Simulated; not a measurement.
# How long does PBE0 take for Al7H5?

Al7H5 has 12 atoms, and is taken here as neutral and with spin multiplicity 1. A run at the PBE0-D4/def2-TZVPD level (346 basis functions) took 20 s, on 4 threads of an Arm Neoverse V2.

Neighbour distances: Al–Al 2.50 to 2.82 Å, Al–H 1.61 to 1.62 Å. Single points, run with an electronic-structure code. Settings: def2-TZVPD (346 functions); no search from other starts. Each one ran with 4 threads of an Arm Neoverse V2.
- PBE-D4 (started from an earlier run): 10 s; energy −1699.14551 hartree, HOMO–LUMO gap 0.14 eV
- LC-ωPBE (started from an earlier run): 31 s; energy −1699.42615 hartree, HOMO–LUMO gap 5.03 eV
- PBE0-D4: 20 s; energy −1699.29066 hartree, HOMO–LUMO gap 1.36 eV

No ratio to PBE-D4 is drawn for LC-ωPBE or PBE0-D4, because of different settings or a start from an earlier run.

The PBE0-D4 run was launched with `dft run in.yaml --threads 4 --pin off --events-out ev --progress --plain --max-ram 6963MiB`.

Times are wall-clock times, each measured once on a shared host, where other jobs can slow it. The times of the program are those of a development build of December 2026. Results belong to these settings; their convergence is not shown here.
